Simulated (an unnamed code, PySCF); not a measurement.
# How long does PBE0 take for C5H8Se?

C5H8Se (SMILES C=C(C)C(C)=[Se]) has 14 atoms, and is taken here as neutral and with spin multiplicity 1. A TDDFT calculation at the PBE0/def2-SVPD level (205 basis functions) needed 32 s in PySCF, on 1 thread of an Arm Neoverse V1.

Neighbour distances: C–Se 1.79 Å, C–C 1.34 to 1.50 Å, C–H 1.07 to 1.09 Å. Single points, run with the unnamed code. Each one ran with 4 threads of an Arm Neoverse V2.

| Method | Basis | Energy (hartree) | Notes |
| --- | --- | --- | --- |
| r²SCAN-D4 | def2-SVP (142 functions) | −2596.29923 | no search from other starts |
| HF | STO-3G (51 functions) | −2565.16268 |  |

Another geometry was used too. Neighbour distances: C–Se 1.79 Å, C–C 1.34 to 1.50 Å, C–H 1.08 to 1.09 Å. TDDFT calculation with polarisability, computed with PySCF 2.14.0 (with in-house routines). Settings: def2-SVPD (205 functions); density fitting. PBE0 (6 singlets and 2 triplets) took 32 s on 1 thread of an Arm Neoverse V1. Result: lowest singlet excitation 1.67 eV, HOMO–LUMO gap 3.17 eV.

The r²SCAN-D4/def2-SVP run was launched with `dft run input.yaml --threads 4 --pin off --max-ram 7830MiB --events-out events.jsonl --progress --plain --runs-dir runs`.

Times are wall-clock times, each measured once on a host shared with other jobs, which makes it rough. The unnamed code was a development build of December 2026. Results belong to these settings; their convergence is not shown here.
